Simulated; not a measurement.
# The cost of calculations on Zn3P2

The system is a periodic cell of composition Zn3P2. A run at the r²SCAN level (40 atoms, 4×4×4 k mesh) took 6.7 min, on 1 thread of an Arm Neoverse V1. Every run below took under ten minutes.

Cell: 40 atoms, space group Ia-3, edges of 9.820 Å, angles of 109.5°, 18.23 Å³ per atom. Single points with forces, stress, populations and field gradients, run with an electronic-structure code. Settings: a 4×4×4 k mesh; no spin polarisation. Hardware for each run: 1 thread of an Arm Neoverse V1.

| Method | Basis | Gap (eV) | Pressure (GPa) | Largest force (eV/Å) | Wall time |
| --- | --- | --- | --- | --- | --- |
| PBE | PAW, 420 eV | 0.31 | 2.4 | 0.030 | 4.2 min |
| r²SCAN | PAW, 500 eV | 0.62 | 0.1 | 0.024 | 6.7 min |

No ratio is drawn from the two times, since the runs differ in settings.

The r²SCAN run was launched with `dft run input.yaml --threads 1 --pin off --max-ram 3072MiB --backend cpu --events-out ev --progress --plain --runs-dir out`.

Times are wall-clock times, each measured once on a shared host, where other jobs can slow it. The times of the program are those of a development build of December 2026. Gaps are read on the k mesh, which can miss the band edges. The results hold for the settings shown, and need not be converged.
